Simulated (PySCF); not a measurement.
# What PBE and PBE0 cost for C3H4FN

C3H4FN (SMILES FCC1=NC1) has 9 atoms, and is taken here as neutral and with spin multiplicity 1. An NMR calculation at the PBE0/pcSseg-1 level (105 basis functions) finished in 8.1 s in PySCF, on 1 thread of an Arm Neoverse V2.

Neighbour distances: C–F 1.36 Å, C–N 1.25 to 1.52 Å, C–C 1.44 to 1.48 Å, C–H 1.10 to 1.11 Å. NMR calculations, computed with PySCF 2.14.0 (with in-house routines). Settings: density fitting. Each one ran with 1 thread of an Arm Neoverse V2.

| Method | Basis | Mean C shielding (ppm) | Mean H shielding (ppm) | HOMO–LUMO gap (eV) | Wall time | Notes |
| --- | --- | --- | --- | --- | --- | --- |
| PBE | pcSseg-2 (236 functions) | 81.8 | 27.51 | 4.90 | 24 s |  |
| PBE0 | pcSseg-1 (105 functions) | 90.9 | 27.62 | 7.48 | 8.1 s | also field gradients and fields on a grid |

No ratio is drawn from the two times, since the runs differ in settings.

Times are wall-clock times, each measured once on a shared host, where other jobs can slow it. The results hold for the settings shown, and need not be converged.
